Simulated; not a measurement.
# C7H7NO: results and run times by method

C7H7NO (SMILES C#CC=CC(=C)NC=O) has 16 atoms, and is taken here as neutral and with spin multiplicity 1. A run at the CCSD(T)/def2-SVP level (161 basis functions) needed 3.5 min, on 2 threads of an Arm Neoverse N1. Every run below took under five minutes.

Neighbour distances include: C–O 1.21 Å, C–N 1.37 to 1.40 Å, C–C 1.22 to 1.46 Å, N–H 1.02 Å. Single points, run with an electronic-structure code. Each one ran with 2 threads of an Arm Neoverse N1.

| Method | Basis | Energy (hartree) | Correlation energy (hartree) | Wall time | Notes |
| --- | --- | --- | --- | --- | --- |
| MP2 | def2-TZVPP (377 functions) | −400.04863 | −1.53116 | 47 s | 9 frozen orbitals |
| CCSD(T) | def2-SVP (161 functions) | −399.42490 | −1.35851 | 3.5 min | 9 frozen orbitals |

No cost ratio is given, since the runs differ in settings.

Another geometry was used too. Neighbour distances include: C–O 1.20 Å, C–N 1.35 to 1.41 Å, C–C 1.20 to 1.45 Å, N–H 1.01 Å. Single point, computed with an electronic-structure code. Settings: def2-SVP (161 functions); no search from other starts. r²SCAN-D4 took 7.2 s on 2 threads of an Arm Neoverse N1. Result: energy −400.30999 hartree, HOMO–LUMO gap 3.34 eV.

The CCSD(T)/def2-SVP run was launched with `dft run input.yaml --threads 2 --pin off --max-ram 5220MiB --events-out events.jsonl --progress --plain --runs-dir runs`.

Each time is the wall time of a single run on a host shared with other jobs, which makes it rough. The program was a development build of December 2026, and later builds may differ in speed. Unless noted, its times include a search for a lower state from other starts. Results belong to these settings; their convergence is not shown here.
